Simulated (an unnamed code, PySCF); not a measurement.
How long does CCSD(T) take for C3H10Si2?

C3H10Si2 has 15 atoms, and is taken here as neutral and with spin multiplicity 1. A run at the CCSD(T)/def2-TZVPP level (317 basis functions) needed 9.5 min in the unnamed code, on 4 threads of an AMD EPYC 7B13 (Zen 3).

Neighbour distances: Si–Si 2.60 Å, Si–C 1.87 to 1.90 Å, Si–H 1.49 Å, C–H 1.09 Å. Single points, computed with the unnamed code. Each one ran with 4 threads of an AMD EPYC 7B13 (Zen 3).

Method     Basis                       Energy (hartree)  Correlation energy (hartree)  HOMO–LUMO gap (eV)  Dipole (D)  Wall time  Notes
PBE-D4     def2-TZVPP (317 functions)  −698.93993        –                             5.89                1.16        3.0 s      also forces
r²SCAN-D4  def2-TZVPP (317 functions)  −699.28197        –                             6.52                1.17        5.5 s      also forces
PBE0-D4    def2-TZVPP (317 functions)  −699.02441        –                             7.87                –           3.7 s
ωB97M-V    def2-TZVPP (317 functions)  −699.28807        –                             11.55               1.10        13 s       also forces
ωB97X-V    def2-TZVPP (317 functions)  −699.28521        –                             12.06               –           8.5 s
B2PLYP     def2-TZVPP (317 functions)  −699.04319        –                             –                   –           7.0 s      13 frozen orbitals
MP2        def2-QZVPP (611 functions)  −698.22125        −0.82312                      –                   –           30 s       13 frozen orbitals
CCSD(T)    def2-TZVPP (317 functions)  −698.24443        −0.86979                      –                   –           9.5 min    13 frozen orbitals

On like hardware and at like settings, r²SCAN-D4/def2-TZVPP took about 1.8 times as long as PBE-D4/def2-TZVPP, and ωB97M-V/def2-TZVPP about 4.2 times. No ratio to PBE-D4/def2-TZVPP is drawn for the other higher levels, since the runs differ in settings.

Another geometry was used too. Neighbour distances: Si–Si 2.65 Å, Si–C 1.88 to 1.91 Å, Si–H 1.50 Å, C–H 1.10 Å. NMR calculations, run with PySCF 2.14.0 (with in-house routines). Settings: pcSseg-1 (149 functions); density fitting. Hardware for each run: 1 thread of an Arm Neoverse V1.

Method  Mean C shielding (ppm)  Mean H shielding (ppm)  HOMO–LUMO gap (eV)
PBE     183.1                   29.32                   6.00
B3LYP   182.3                   29.64                   7.63

The CCSD(T)/def2-TZVPP run was launched with:
    dft run in.yaml --threads 4 --pin off --events-out ev --progress --plain --max-ram 10444MiB

Times are wall-clock times, each measured once on a host shared with other jobs, which makes it rough. The unnamed code was a development build of December 2026, and later builds may differ in speed. Unless noted, its times include a search for a lower state from other starts. The results hold for the settings shown, and need not be converged.
